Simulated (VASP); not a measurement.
# Timings for ThRe2: PBE, r²SCAN and more

The system is a crystal of composition ThRe2. A run at the r²SCAN level (3 atoms, 10×10×8 k mesh) took 11 min in VASP, with 1 MPI rank on an AMD EPYC (Zen 5).

Cell: 3 atoms, space group P6/mmm, edges of 4.269, 4.269 and 4.449 Å, angles of 90°, 90° and 120°, 23.40 Å³ per atom. Single points with forces and stress, run with VASP 6.6.1. Settings: a 10×10×8 k mesh; no spin polarisation.

| Method | Basis | Gap (eV) | Pressure (GPa) | Wall time | Hardware |
| --- | --- | --- | --- | --- | --- |
| LDA | PAW (Re, Th), 600 eV | none | −8.3 | 87 s | 1 MPI rank, Intel Xeon |
| PBE | PAW (Re, Th), 600 eV | none | −0.7 | 1.9 min | 1 MPI rank, Intel Xeon |
| r²SCAN | PAW (Re, Th), 800 eV | none | −2.1 | 11 min | 1 MPI rank, AMD EPYC (Zen 5) |

No ratio to PBE is drawn for r²SCAN, since the runs differ in hardware and settings. The time of r²SCAN includes a first step with PBE, which took 2.6 min.

Each step of the r²SCAN run was launched with `mpirun -np 1 vasp_std > vasp.out`.

Times are wall-clock times, each measured once on a shared host, where other jobs can slow it. Results belong to these settings; their convergence is not shown here.
